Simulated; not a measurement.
What r²SCAN and HSE06 cost for TiGa47O72

The system is a supercell of composition TiGa47O72 with a charge of +1 per cell. A run at the HSE06 level (120 atoms, 1×1×1 shifted k mesh) needed 56 s, on one NVIDIA GB200 GPU and 8 threads of an Arm Neoverse V2. Every run below took under a minute.

Cell: 120 atoms, edges of 12.277, 9.142 and 11.621 Å, angles of 90°, 103.7° and 90°, 10.56 Å³ per atom. Single points with forces, populations and analysis of states, run with an electronic-structure code. Settings: a 1×1×1 shifted k mesh; no spin polarisation; symmetry off. Each run used one NVIDIA GB200 GPU and 8 threads of an Arm Neoverse V2.

Method  Basis        Gap (eV)  Largest force (eV/Å)  Wall time
r²SCAN  PAW, 500 eV  3.20      0.169                 5.5 s
HSE06   PAW, 420 eV  4.59      0.190                 56 s

No cost ratio is given, since the runs differ in settings.

The HSE06 run was launched with:
    dft run in.yaml --threads 8 --pin off --max-ram 118750MiB --runs-dir r --events-out ev --progress --plain --backend cuda --devices 0, --max-vram 170GiB

Each time is the wall time of a single run on a shared host, where other jobs can slow it. Other jobs may have used the GPU too. The program was a development build of December 2026, and later builds may differ in speed. Gaps lie between the cell's highest filled and lowest empty level on the k mesh. Results belong to these settings; their convergence is not shown here.
